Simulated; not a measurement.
# C4H6BF at 8 levels of theory: results, times and hardware

C4H6BF (SMILES CC=C1CB1F) has 12 atoms, and is taken here as neutral and with spin multiplicity 1. A run at the CCSD(T)/def2-TZVPP level (270 basis functions) finished in 4.2 min, on 4 threads of an Arm Neoverse V1.

Neighbour distances: B–F 1.31 Å, C–C 1.33 to 1.54 Å, B–C 1.48 to 1.53 Å, C–H 1.09 to 1.10 Å. Single points, run with an electronic-structure code. Hardware for each run: 4 threads of an Arm Neoverse V1.

| Method | Basis | Energy (hartree) | Correlation energy (hartree) | HOMO–LUMO gap (eV) | Dipole (D) | Wall time | Notes |
| --- | --- | --- | --- | --- | --- | --- | --- |
| PBE-D4 | def2-TZVPP (270 functions) | −280.47891 | – | 3.65 | 2.02 | 2.7 s | also forces |
| r²SCAN-D4 | def2-TZVPP (270 functions) | −280.66620 | – | 4.13 | 2.06 | 5.5 s | also forces |
| PBE0-D4 | def2-TZVPP (270 functions) | −280.50199 | – | 5.91 | – | 3.0 s |  |
| ωB97M-V | def2-TZVPP (270 functions) | −280.70587 | – | 10.13 | 1.94 | 12 s | also forces |
| ωB97X-V | def2-TZVPP (270 functions) | −280.73117 | – | 10.35 | – | 8.0 s |  |
| B2PLYP | def2-TZVPP (270 functions) | −280.59399 | – | – | – | 7.0 s | 6 frozen orbitals |
| MP2 | def2-QZVPP (522 functions) | −280.25131 | −1.06439 | – | – | 31 s | 6 frozen orbitals |
| CCSD(T) | def2-TZVPP (270 functions) | −280.24711 | −1.07248 | – | – | 4.2 min | 6 frozen orbitals |

On like hardware and at like settings, r²SCAN-D4/def2-TZVPP took about 2.0 times as long as PBE-D4/def2-TZVPP, and ωB97M-V/def2-TZVPP about 4.2 times. No ratio to PBE-D4/def2-TZVPP is drawn for the other higher levels, since the runs differ in settings.

The CCSD(T)/def2-TZVPP run was launched with `dft run in.yaml --threads 4 --pin off --events-out ev --progress --plain --max-ram 10444MiB`.

Times are wall-clock times, each measured once on a shared host, where other jobs can slow it. The times of the program are those of a development build of December 2026. Unless noted, its times include a search for a lower state from other starts. The results hold for the settings shown, and need not be converged.
